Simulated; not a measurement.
# What HF and r²SCAN cost for C2H5ClFSi

C2H5ClFSi (SMILES [CH2]C[SiH](F)Cl) has 10 atoms, and is taken here as neutral and with spin multiplicity 2. A run at the r²SCAN-D4/def2-SVP level (103 basis functions) needed 9.1 s, on 2 threads of an AMD EPYC (Zen 3). Every run below took under ten seconds.

Neighbour distances include: Si–Cl 2.00 Å, Si–F 1.61 Å, Si–C 1.93 Å, C–C 1.46 Å. Single points, computed with an electronic-structure code. Settings: unrestricted. Each one ran with 2 threads of an AMD EPYC (Zen 3).
- r²SCAN-D4 (def2-SVP, 103 functions; no search from other starts): 9.1 s; energy −928.29647 hartree
- HF (STO-3G, 38 functions): 1.6 s; energy −915.97828 hartree

No cost ratio is given, since the runs differ in settings.

The r²SCAN-D4/def2-SVP run was launched with `dft run input.yaml --threads 2 --pin off --max-ram 4350MiB --events-out events.jsonl --progress --plain --runs-dir runs`.

Each time is the wall time of a single run on a shared host, where other jobs can slow it. The program was a development build of December 2026, and later builds may differ in speed. Unless noted, its times include a search for a lower state from other starts. The results hold for the settings shown, and need not be converged.
